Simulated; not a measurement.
# YbAg3: results and run times by method

The system is a crystal of composition YbAg3. A run at the r²SCAN level (4 atoms, 8×8×8 k mesh) needed 18 s, on 2 threads of an Arm Neoverse V2. Every run below took under a minute.

Cell: 4 atoms, space group Pm-3m, edges of 4.396 Å, angles of 90°, 21.24 Å³ per atom. Single points with forces, stress and populations, computed with an electronic-structure code. Settings: an 8×8×8 k mesh; no spin polarisation. Each run used 2 threads of an Arm Neoverse V2.

| Method | Basis | Gap (eV) | Pressure (GPa) | Wall time | Notes |
| --- | --- | --- | --- | --- | --- |
| LDA | PAW, 420 eV | none | −8.0 | 5.7 s |  |
| PBEsol | PAW, 420 eV | none | −4.7 | 5.1 s |  |
| r²SCAN | PAW, 500 eV | none | −2.3 | 18 s | also fields on a grid |

No ratio to LDA is drawn for r²SCAN, since the runs differ in settings.

The r²SCAN run was launched with `dft run input.yaml --threads 2 --pin off --max-ram 2662MiB --backend cpu --events-out ev --progress --plain --runs-dir out`.

Times are wall-clock times, each measured once on a host shared with other jobs, which makes it rough. The times of the program are those of a development build of December 2026. Results belong to these settings; their convergence is not shown here.
